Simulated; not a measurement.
What r²SCAN and PBE0 cost for PN3H6

PN3H6 (SMILES NP(N)N) has 10 atoms, and is taken here as neutral and with spin multiplicity 3, which need not be its ground state. A run at the PBE0/def2-TZVPD level (208 basis functions) finished in 28 s, on 1 thread of an AMD EPYC (Zen 3).

Neighbour distances: P–N 1.70 to 1.75 Å, N–H 1.01 to 1.02 Å. Single point, computed with an electronic-structure code. Settings: def2-TZVPD (208 functions); unrestricted. PBE0 took 28 s on 1 thread of an AMD EPYC (Zen 3). Result: energy −508.85342 hartree.

Another geometry was used too. Neighbour distances: P–N 1.70 to 1.73 Å, N–H 1.01 to 1.02 Å. Single point, run with an electronic-structure code. Settings: def2-SVP (90 functions); unrestricted; no search from other starts. r²SCAN-D4 took 9.6 s on 1 thread of an AMD EPYC (Zen 3). Result: energy −508.71242 hartree.

The PBE0/def2-TZVPD run was launched with:
    dft run input.yaml --threads 1 --pin off --max-ram 2610MiB --events-out events.jsonl --progress --plain --runs-dir runs

Each time is the wall time of a single run on a host shared with other jobs, which makes it rough. The program was a development build of December 2026, and later builds may differ in speed. Unless noted, its times include a search for a lower state from other starts. Results belong to these settings; their convergence is not shown here.
